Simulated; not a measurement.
# How long does CCSD(T) take for CH3BrGeZn?

CH3BrGeZn has 7 atoms, and is taken here as neutral and with spin multiplicity 1. A run at the CCSD(T)/def2-SVP level (124 basis functions) needed 31 s, on 2 threads of an Intel Xeon at 2.7 GHz. Every run below took under a minute.

Neighbour distances include: Ge–Br 2.47 Å, Zn–Br 2.84 Å, Zn–Ge 2.96 Å, Ge–C 1.91 Å. Single points, run with an electronic-structure code. Each one ran with 2 threads of an Intel Xeon at 2.7 GHz.

| Method | Basis | Energy (hartree) | Correlation energy (hartree) | HOMO–LUMO gap (eV) | Dipole (D) | Wall time | Notes |
| --- | --- | --- | --- | --- | --- | --- | --- |
| PBE0 | def2-TZVPD (226 functions) | −6469.64628 | – | 4.25 | 2.50 | 15 s | also forces |
| MP2 | def2-TZVPP (233 functions) | −6466.75798 | −1.52875 | – | – | 11 s | 24 frozen orbitals |
| CCSD(T) | def2-SVP (124 functions) | −6465.34316 | −0.98181 | – | – | 31 s | 24 frozen orbitals |

No ratio to PBE0/def2-TZVPD is drawn for MP2/def2-TZVPP or CCSD(T)/def2-SVP, since the runs differ in settings.

The CCSD(T)/def2-SVP run was launched with `dft run input.yaml --threads 2 --pin off --max-ram 4350MiB --events-out events.jsonl --progress --plain --runs-dir runs`.

Times are wall-clock times, each measured once on a shared host, where other jobs can slow it. The program was a development build of December 2026, and later builds may differ in speed. Unless noted, its times include a search for a lower state from other starts. The results hold for the settings shown, and need not be converged.
